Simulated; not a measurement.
AlGePHF at 2 levels of theory: results, times and hardware

AlGePHF (SMILES [F][AlH][P+]#[Ge-]) has 5 atoms, and is taken here as neutral and with spin multiplicity 1. A run at the CCSD(T)/def2-TZVP level (159 basis functions) finished in 33 s, on 2 threads of an Intel Xeon Platinum 8259CL (Cascade Lake).

Neighbour distances: Ge–P 2.17 Å, Al–P 2.31 Å, Al–F 1.68 Å, Al–H 1.59 Å. Single points, run with an electronic-structure code. Each one ran with 2 threads of an Intel Xeon Platinum 8259CL (Cascade Lake).

Method   Basis                       Energy (hartree)  Correlation energy (hartree)  HOMO–LUMO gap (eV)  Dipole (D)  Wall time  Notes
PBE0     def2-TZVPD (189 functions)  −2760.77688       –                             4.07                3.08        6.9 s      also forces
CCSD(T)  def2-TZVP (159 functions)   −2758.92906       −0.73934                      –                   –           33 s       20 frozen orbitals

No cost ratio is given, since the runs differ in settings.

The CCSD(T)/def2-TZVP run was launched with:
    dft run input.yaml --threads 2 --pin off --max-ram 4350MiB --events-out events.jsonl --progress --plain --runs-dir runs

Times are wall-clock times, each measured once on a shared host, where other jobs can slow it. The times of the program are those of a development build of December 2026. Unless noted, its times include a search for a lower state from other starts. Results belong to these settings; their convergence is not shown here.
